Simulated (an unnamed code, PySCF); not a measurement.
# C4H9PSi at 5 levels of theory: results, times and hardware

C4H9PSi (SMILES [SiH3]C1=CCPC1) has 15 atoms, and is taken here as neutral and with spin multiplicity 1. A run at the CCSD(T)/def2-SVP level (137 basis functions) took 25 s in the unnamed code, on 4 threads of an Arm Neoverse N1.

Neighbour distances include: C–P 1.87 Å, Si–C 1.88 Å, C–C 1.33 to 1.51 Å, P–H 1.41 Å. NMR calculations with field gradients, run with PySCF 2.14.0 (with in-house routines). Settings: density fitting. Each run used 1 thread of an Intel Xeon Platinum 8259CL (Cascade Lake).
- KT3 (def2-TZVP, 252 functions; also a triplet excitation): mean C shielding 102.6 ppm, mean H shielding 28.27 ppm, HOMO–LUMO gap 4.70 eV
- PBE0 (pcSseg-1, 161 functions): mean C shielding 94.3 ppm, mean H shielding 28.04 ppm, HOMO–LUMO gap 6.79 eV

Another geometry was used too. Neighbour distances include: C–P 1.89 to 1.90 Å, Si–C 1.88 Å, C–C 1.36 to 1.52 Å, P–H 1.44 Å. Single points, run with the unnamed code. Each run used 4 threads of an Arm Neoverse N1.
- MP2 (def2-TZVPP, 334 functions; 14 frozen orbitals): 16 s; energy −787.37293 hartree, correlation energy −0.93786 hartree
- CCSD(T) (def2-SVP, 137 functions; 14 frozen orbitals): 25 s; energy −786.91329 hartree, correlation energy −0.86832 hartree

No cost ratio is given, since the runs differ in settings.

Neighbour distances include: C–P 1.87 Å, Si–C 1.88 Å, C–C 1.33 to 1.51 Å, P–H 1.41 Å. Single point, computed with the unnamed code. Settings: def2-SVP (137 functions); no search from other starts. r²SCAN-D4 took 2.6 s on 4 threads of an Arm Neoverse N1. Result: energy −788.19796 hartree.

The CCSD(T)/def2-SVP run was launched with `dft run input.yaml --threads 4 --pin off --max-ram 7830MiB --events-out events.jsonl --progress --plain --runs-dir runs`.

Times are wall-clock times, each measured once on a shared host, where other jobs can slow it. The unnamed code was a development build of December 2026, and later builds may differ in speed. Unless noted, its times include a search for a lower state from other starts. Results belong to these settings; their convergence is not shown here.
